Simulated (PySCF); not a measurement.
# What CAM-B3LYP and PBE0 cost for C5H18Si4

C5H18Si4 (SMILES [SiH3][SiH2][SiH2][SiH2]C1CCCC1) has 27 atoms, and is taken here as neutral and with spin multiplicity 1. An NMR calculation at the PBE0/pcSseg-1 level (271 basis functions) took 3.0 min in PySCF, on 1 thread of an Arm Neoverse N1.

Neighbour distances include: Si–Si 2.35 Å, Si–C 1.89 Å, C–C 1.53 to 1.55 Å, Si–H 1.50 Å. NMR calculations, run with PySCF 2.14.0 (with in-house routines). Settings: pcSseg-1 (271 functions); density fitting. Hardware for each run: 1 thread of an Arm Neoverse N1.

| Method | Mean C shielding (ppm) | Mean H shielding (ppm) | HOMO–LUMO gap (eV) | Wall time | Notes |
| --- | --- | --- | --- | --- | --- |
| CAM-B3LYP | 153.1 | 28.89 | 9.89 | 3.2 min |  |
| PBE0 | 154.8 | 28.75 | 7.59 | 3.0 min | also field gradients and fields on a grid |

No cost ratio is given, since the runs differ in settings.

Times are wall-clock times, each measured once on a host shared with other jobs, which makes it rough. Results belong to these settings; their convergence is not shown here.
